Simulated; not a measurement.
# How long does r²SCAN take for Ga2N2H6Cl2?

Ga2N2H6Cl2 has 12 atoms, and is taken here as neutral and with spin multiplicity 1. A run at the r²SCAN-D4/def2-SVP level (158 basis functions) took 5.4 s, on 2 threads of an Arm Neoverse V1. Every run below took under ten seconds.

Neighbour distances include: Ga–Ga 2.76 Å, Ga–Cl 2.06 to 2.07 Å, Ga–N 1.83 to 2.04 Å, Ga–H 1.54 to 1.91 Å. Single points, computed with an electronic-structure code. Each one ran with 2 threads of an Arm Neoverse V1.

| Method | Basis | Energy (hartree) | HOMO–LUMO gap (eV) | Wall time | Notes |
| --- | --- | --- | --- | --- | --- |
| r²SCAN-D4 | def2-SVP (158 functions) | −4882.40942 | 4.91 | 5.4 s | no search from other starts |
| HF | STO-3G (70 functions) | −4822.12099 | – | 0.93 s |  |

No cost ratio is given, since the runs differ in settings.

The r²SCAN-D4/def2-SVP run was launched with `dft run input.yaml --threads 2 --pin off --max-ram 6090MiB --events-out events.jsonl --progress --plain --runs-dir runs`.

Times are wall-clock times, each measured once on a shared host, where other jobs can slow it. The program was a development build of December 2026, and later builds may differ in speed. Unless noted, its times include a search for a lower state from other starts. Results belong to these settings; their convergence is not shown here.
